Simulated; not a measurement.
# What PBE and MP2 cost for Ta3B3

Ta3B3 has 6 atoms, and is taken here as neutral and with spin multiplicity 3, which need not be its ground state. A run at the MP2/def2-TZVP level (213 basis functions) took 14 s, on 4 threads of an Arm Neoverse V2, building on an earlier run. Every run below took under five minutes.

Neighbour distances: Ta–Ta 2.32 to 4.16 Å, Ta–B 2.06 to 2.29 Å, B–B 1.54 to 1.62 Å. Single points, computed with an electronic-structure code. Settings: def2-TZVP (213 functions); unrestricted; no search from other starts; core potential; started from an earlier run. Hardware for each run: 4 threads of an Arm Neoverse V2.
- PBE-D4: 9.5 s; energy −245.34160 hartree
- r²SCAN-D4: 51 s; energy −245.35894 hartree
- HF: 17 s; energy −242.83049 hartree
- PBE0-D4: 29 s; energy −245.17203 hartree
- ωB97M-V: 2.3 min; energy −244.95511 hartree
- MP2 (3 frozen orbitals): 14 s; energy −244.15046 hartree, correlation energy −1.31997 hartree

No ratio to PBE-D4 is drawn for the higher levels, because of a start from an earlier run. ⟨S²⟩ of the unrestricted determinant reaches 4.34, against 2.00 for a pure spin state.

The MP2 run was launched with `dft run in.yaml --threads 4 --pin off --events-out ev --progress --plain --max-ram 8704MiB`.

Times are wall-clock times, each measured once on a shared host, where other jobs can slow it. The times of the program are those of a development build of December 2026. Results belong to these settings; their convergence is not shown here.
